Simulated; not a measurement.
# How long does B3LYP take for GeH3ClF?

GeH3ClF has 6 atoms, and is taken here as neutral and with spin multiplicity 2. A geometry optimisation at the B3LYP-D4/def2-SVP level (79 basis functions) finished in 68 s, on 2 threads of an Arm Neoverse V1. Every run below took under five minutes.

Neighbour distances at the start: Ge–Cl 2.21 Å, Ge–H 1.54 Å. No bond of normal length joins GeH3Cl and F, which come within 2.70 Å. Geometry optimisation, run with an electronic-structure code. Settings: def2-SVP (79 functions); unrestricted. B3LYP-D4 took 68 s on 2 threads of an Arm Neoverse V1. Result: energy −2638.35236 hartree, dipole 3.28 D.

Neighbour distances at the start: Ge–Cl 2.22 Å, Ge–H 1.54 to 1.55 Å. No bond of normal length joins GeH3Cl and F, which come within 2.44 Å. Geometry optimisation, run with an electronic-structure code. Settings: def2-SVP (79 functions); unrestricted. PBE took 54 s on 2 threads of an Intel Xeon Platinum 8488C (Sapphire Rapids). Result: energy −2637.71020 hartree, dipole 3.04 D.

The B3LYP-D4 run was launched with `dft run input.yaml --threads 2 --pin off --max-ram 3072MiB --backend cpu --events-out ev --progress --plain --runs-dir out`.

Each time is the wall time of a single run on a host shared with other jobs, which makes it rough. The program was a development build of December 2026, and later builds may differ in speed. Unless noted, its times include a search for a lower state from other starts. Results belong to these settings; their convergence is not shown here.
